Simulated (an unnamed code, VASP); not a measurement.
# Timings for LiAg: HSE06

The system is a crystal of composition LiAg. A run at the HSE06 level (4 atoms, 8×8×8 k mesh) finished in 18 min in the unnamed code, on 2 threads of an Arm Neoverse V1.

Cell: 4 atoms, space group I4_1/amd, edges of 4.515 Å, angles of 117°, 117° and 95.2°, 16.92 Å³ per atom. Single point with forces, stress, bands on a path, DOS, populations and fields on a grid, run with the unnamed code. Settings: plane waves to 420 eV with PAW; an 8×8×8 k mesh; no spin polarisation. HSE06 took 18 min on 2 threads of an Arm Neoverse V1. Result: no gap, pressure 0.1 GPa.

Another cell: 4 atoms, space group I4_1/amd, edges of 4.472 Å, angles of 117.3°, 117.3° and 94.8°, 16.40 Å³ per atom. Single point with forces and stress, run with VASP 6.6.1. Settings: plane waves to 520 eV with PAW (Ag, Li_sv); a 10×10×10 k mesh; no spin polarisation; PBE. Result: no gap.

The HSE06 run was launched with `dft run input.yaml --threads 2 --pin off --max-ram 5120MiB --backend cpu --events-out ev --progress --plain --runs-dir out`.

Times are wall-clock times, each measured once on a host shared with other jobs, which makes it rough. The unnamed code was a development build of December 2026, and later builds may differ in speed. The results hold for the settings shown, and need not be converged.
